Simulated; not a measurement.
# C6H3F2 at 7 levels of theory: results, times and hardware

C6H3F2 (SMILES Fc1[c-]cc(F)cc1) has 11 atoms, and is taken here with a charge of −1 and with spin multiplicity 1. A run at the PBE0-D4/def2-SVPD level (190 basis functions) took 2.5 s, on 8 threads of an Arm Neoverse N1. Every run below took under a minute.

Neighbour distances: C–F 1.37 to 1.39 Å, C–C 1.38 to 1.40 Å, C–H 1.08 to 1.09 Å. Single points, run with an electronic-structure code. Each run used 8 threads of an Arm Neoverse N1.

| Method | Basis | Energy (hartree) | Wall time | Notes |
| --- | --- | --- | --- | --- |
| LDA | def2-TZVPPD | −426.91708 | 3.2 s |  |
| PBE-D4 | def2-TZVPPD | −429.81221 | 5.1 s |  |
| r²SCAN-D4 | def2-TZVPPD | −430.06572 | 9.4 s |  |
| B3LYP-D4 | def2-TZVPPD | −430.29940 | 6.5 s |  |
| PBE0-D4 | def2-SVPD (190 functions) | −429.35267 | 2.5 s |  |
| ωB97M-V | def2-TZVPPD | −430.14910 | 19 s |  |
| B2PLYP | def2-TZVPPD | −429.97188 | 18 s | 8 frozen orbitals |

On like hardware and at like settings, r²SCAN-D4/def2-TZVPPD took about 1.9 times as long as PBE-D4/def2-TZVPPD, ωB97M-V/def2-TZVPPD about 3.7 times and B2PLYP/def2-TZVPPD about 3.5 times. No ratio to PBE-D4/def2-TZVPPD is drawn for PBE0-D4/def2-SVPD, since the runs differ in settings.

The PBE0-D4/def2-SVPD run was launched with `dft run input.yaml --threads 8 --pin off --max-ram 22528MiB --backend cpu --events-out ev --progress --plain --runs-dir out`.

Each time is the wall time of a single run on a shared host, where other jobs can slow it. The program was a development build of December 2026, and later builds may differ in speed. Unless noted, its times include a search for a lower state from other starts. The results hold for the settings shown, and need not be converged.
